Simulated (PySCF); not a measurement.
# How long does PBE0 take for C5H5Cl?

C5H5Cl (SMILES C=C=C=CCCl) has 11 atoms, and is taken here as neutral and with spin multiplicity 1. An NMR calculation at the PBE0/pcSseg-1 level (134 basis functions) took 10 s in PySCF, on 1 thread of an Arm Neoverse V1. Every run below took under a minute.

Neighbour distances: C–Cl 1.81 Å, C–C 1.26 to 1.49 Å, C–H 1.08 to 1.09 Å. NMR calculations, computed with PySCF 2.14.0 (with in-house routines). Settings: pcSseg-1 (134 functions); density fitting. Each run used 1 thread of an Arm Neoverse V1.

| Method | Mean C shielding (ppm) | Mean H shielding (ppm) | HOMO–LUMO gap (eV) | Wall time | Notes |
| --- | --- | --- | --- | --- | --- |
| BLYP | 50.6 | 26.37 | 3.45 | 7.5 s | continuum solvent, tetrahydrofuran |
| PBE0 | 58.7 | 26.48 | 5.26 | 10 s | also field gradients |

No ratio is drawn from the two times, since the runs differ in settings.

Times are wall-clock times, each measured once on a host shared with other jobs, which makes it rough. The results hold for the settings shown, and need not be converged.
